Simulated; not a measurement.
# How long does PBE0 take for C10H8Br2Ru?

C10H8Br2Ru has 21 atoms, and is taken here with a charge of −1 and with spin multiplicity 2. A run at the PBE0-D4/def2-SVP level (275 basis functions) needed 51 s, on 4 threads of an Intel Xeon Platinum 8488C (Sapphire Rapids). Every run below took under five minutes.

Neighbour distances: Ru–C 2.15 to 2.18 Å, C–Br 1.89 Å, C–C 1.43 to 1.44 Å, C–H 1.09 Å. Single points, computed with an electronic-structure code. Settings: def2-SVP (275 functions); unrestricted; no search from other starts; core potential. Hardware for each run: 4 threads of an Intel Xeon Platinum 8488C (Sapphire Rapids).

| Method | Energy (hartree) | Wall time | Notes |
| --- | --- | --- | --- |
| PBE-D4 | −5627.00553 | 21 s | started from an earlier run |
| r²SCAN-D4 | −5628.01418 | 61 s | started from an earlier run |
| PBE0-D4 | −5627.16498 | 51 s |  |

No ratio to PBE-D4 is drawn for r²SCAN-D4 or PBE0-D4, because of different settings or a start from an earlier run. The highest filled level lies above zero in at least one run, where the extra charge is then held only by the finite basis.

The PBE0-D4 run was launched with `dft run in.yaml --threads 4 --pin off --events-out ev --progress --plain --max-ram 6963MiB`.

Each time is the wall time of a single run on a shared host, where other jobs can slow it. The times of the program are those of a development build of December 2026. The results hold for the settings shown, and need not be converged.
